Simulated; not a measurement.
# C3H4CuFN2 at 2 levels of theory: results, times and hardware

C3H4CuFN2 has 11 atoms, and is taken here with a charge of −1 and with spin multiplicity 2. A run at the PBE0-D4/def2-TZVPD level (309 basis functions) needed 4.8 min, on 4 threads of an Intel Xeon at 2.7 GHz. Every run below took under five minutes.

Neighbour distances include: Cu–F 1.75 Å, Cu–N 1.85 Å, N–N 1.35 Å, C–N 1.35 to 1.36 Å. Single points, computed with an electronic-structure code. Settings: def2-TZVPD (309 functions); unrestricted; no search from other starts. Each run used 4 threads of an Intel Xeon at 2.7 GHz.

| Method | Energy (hartree) | Wall time | Notes |
| --- | --- | --- | --- |
| PBE-D4 | −1966.17135 | 27 s | started from an earlier run |
| PBE0-D4 | −1966.15641 | 4.8 min |  |

No ratio is drawn from the two times, since the runs differ in settings. The highest filled level lies above zero in at least one run, where the extra charge is then held only by the finite basis.

The PBE0-D4 run was launched with `dft run in.yaml --threads 4 --pin off --events-out ev --progress --plain --max-ram 4787MiB`.

Times are wall-clock times, each measured once on a shared host, where other jobs can slow it. The times of the program are those of a development build of December 2026. Results belong to these settings; their convergence is not shown here.
